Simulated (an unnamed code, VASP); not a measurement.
# ZnGeSb2 at 3 levels of theory: results, times and hardware

The system is a crystal of composition ZnGeSb2. A run at the HSE06 level (4 atoms, 6×6×2 k mesh) needed 74 s in the unnamed code, on 4 threads of an Arm Neoverse N1.

Cell: 4 atoms, space group P3m1, edges of 4.323, 4.323 and 7.088 Å, angles of 90°, 90° and 120°, 28.68 Å³ per atom. Single points, run with the unnamed code. Settings: no spin polarisation.

| Method | Basis | k mesh | Gap (eV) | Pressure (GPa) | Largest force (eV/Å) | Wall time | Hardware | Notes |
| --- | --- | --- | --- | --- | --- | --- | --- | --- |
| PBE | PAW, 420 eV | 6×6×4 | none | – | – | 9.6 s | 4 threads, Arm Neoverse V2 | also bands on a path and Wannier functions |
| r²SCAN | PAW, 500 eV | 6×6×4 | none | 0.0 | 0.001 | 11 s | 4 threads, Arm Neoverse N1 | also forces and stress |
| HSE06 | PAW, 420 eV | 6×6×2 | none | 0.3 | 0.126 | 74 s | 4 threads, Arm Neoverse N1 | also forces, stress and fields on a grid |

No ratio to PBE is drawn for r²SCAN or HSE06, since the runs differ in hardware and settings.

Starting cell: 4 atoms, space group P3m1, edges of 4.375, 4.375 and 7.167 Å, angles of 90°, 90° and 120°, 29.70 Å³ per atom. Relaxation of cell and atoms, run with VASP 6.6.1. Settings: plane waves to 550 eV with PAW (Ge_d, Sb, Zn); a 6×6×4 k mesh; no spin polarisation; r²SCAN. Result: relaxed volume 28.70 Å³/atom, no gap.

r²SCAN includes a first relaxation with PBE.

The HSE06 run was launched with `dft run input.yaml --threads 4 --pin off --max-ram 3686MiB --backend cpu --events-out ev --progress --plain --runs-dir out`.

Each time is the wall time of a single run on a shared host, where other jobs can slow it. The unnamed code was a development build of December 2026, and later builds may differ in speed. The results hold for the settings shown, and need not be converged.
